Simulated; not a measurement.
# What LDA and B3LYP cost for GaSiN2H9

GaSiN2H9 has 13 atoms, and is taken here as neutral and with spin multiplicity 1. A geometry optimisation at the B3LYP/def2-SVP level (123 basis functions) needed 36 s, on 4 threads of an Arm Neoverse V2.

Neighbour distances at the start include: Ga–N 1.82 Å, Si–N 1.75 Å, Ga–H 1.56 to 1.57 Å, Si–H 1.49 to 1.50 Å. No bond of normal length joins GaNH4 and SiNH5, which come within 1.87 Å. Geometry optimisation, computed with an electronic-structure code. Settings: def2-SVP (123 functions). B3LYP took 36 s on 4 threads of an Arm Neoverse V2. Result: energy −2328.94842 hartree, dipole 2.86 D.

Neighbour distances at the start include: Ga–N 1.89 Å, Si–N 1.73 Å, Ga–H 1.56 Å, Si–H 1.49 to 1.51 Å. No bond of normal length joins GaNH4 and SiNH5, which come within 2.26 Å. Geometry optimisation, computed with an electronic-structure code. Settings: def2-mTZVP (123 functions). LDA took 12 s on 4 threads of an Arm Neoverse V2. Result: energy −2324.17147 hartree, dipole 2.43 D.

The B3LYP/def2-SVP run was launched with `dft run input.yaml --threads 4 --pin off --max-ram 5120MiB --backend cpu --events-out ev --progress --plain --runs-dir out`.

Times are wall-clock times, each measured once on a shared host, where other jobs can slow it. The program was a development build of December 2026, and later builds may differ in speed. Unless noted, its times include a search for a lower state from other starts. The results hold for the settings shown, and need not be converged.
